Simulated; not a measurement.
# Timings for C2H5NOS: LDA, CCSD(T) and more

C2H5NOS (SMILES NC1(S)CO1) has 10 atoms, and is taken here as neutral and with spin multiplicity 1. A run at the CCSD(T)/def2-TZVPP level (236 basis functions) needed 2.1 min, on 4 threads of an Arm Neoverse V1. Every run below took under five minutes.

Neighbour distances include: C–S 1.80 Å, C–O 1.42 to 1.43 Å, C–N 1.41 Å, C–C 1.46 Å. Single points, computed with an electronic-structure code. Each one ran with 4 threads of an Arm Neoverse V1.

| Method | Basis | Energy (hartree) | Correlation energy (hartree) | HOMO–LUMO gap (eV) | Dipole (D) | Wall time | Notes |
| --- | --- | --- | --- | --- | --- | --- | --- |
| LDA | def2-TZVPP (236 functions) | −604.37141 | – | 5.18 | – | 1.2 s |  |
| BLYP-D4 | def2-TZVPP (236 functions) | −607.38990 | – | 5.19 | – | 2.2 s |  |
| B97M-V | def2-TZVPP (236 functions) | −607.31093 | – | 5.87 | – | 8.5 s |  |
| r²SCAN-D4 | def2-TZVPP (236 functions) | −607.30405 | – | 5.79 | 2.18 | 4.6 s | also forces |
| HSE06-D4 | def2-TZVPP (236 functions) | −607.05714 | – | 6.75 | – | 3.1 s |  |
| PBE0-D4 | def2-TZVPP (236 functions) | −607.07558 | – | 7.54 | – | 2.6 s |  |
| ωB97X-V | def2-TZVPP (236 functions) | −607.31906 | – | 12.12 | – | 7.0 s |  |
| PBE-QIDH | def2-TZVPP (236 functions) | −606.95120 | – | – | – | 5.0 s | 9 frozen orbitals |
| MP2 | def2-QZVPP (448 functions) | −606.58021 | −1.02602 | – | – | 21 s | 9 frozen orbitals |
| RPA@PBE | def2-TZVPP (236 functions) | −606.99520 | −1.51954 | – | – | 5.5 s | 9 frozen orbitals |
| CCSD(T) | def2-TZVPP (236 functions) | −606.56412 | −1.03086 | – | – | 2.1 min | 9 frozen orbitals |

On like hardware and at like settings, PBE-QIDH/def2-TZVPP took about 4.2 times as long as LDA/def2-TZVPP, RPA@PBE/def2-TZVPP about 4.6 times and CCSD(T)/def2-TZVPP about 110 times. No ratio to LDA/def2-TZVPP is drawn for r²SCAN-D4/def2-TZVPP or MP2/def2-QZVPP, since the runs differ in settings.

The CCSD(T)/def2-TZVPP run was launched with `dft run in.yaml --threads 4 --pin off --events-out ev --progress --plain --max-ram 10444MiB`.

Times are wall-clock times, each measured once on a shared host, where other jobs can slow it. The program was a development build of December 2026, and later builds may differ in speed. Unless noted, its times include a search for a lower state from other starts. The results hold for the settings shown, and need not be converged.
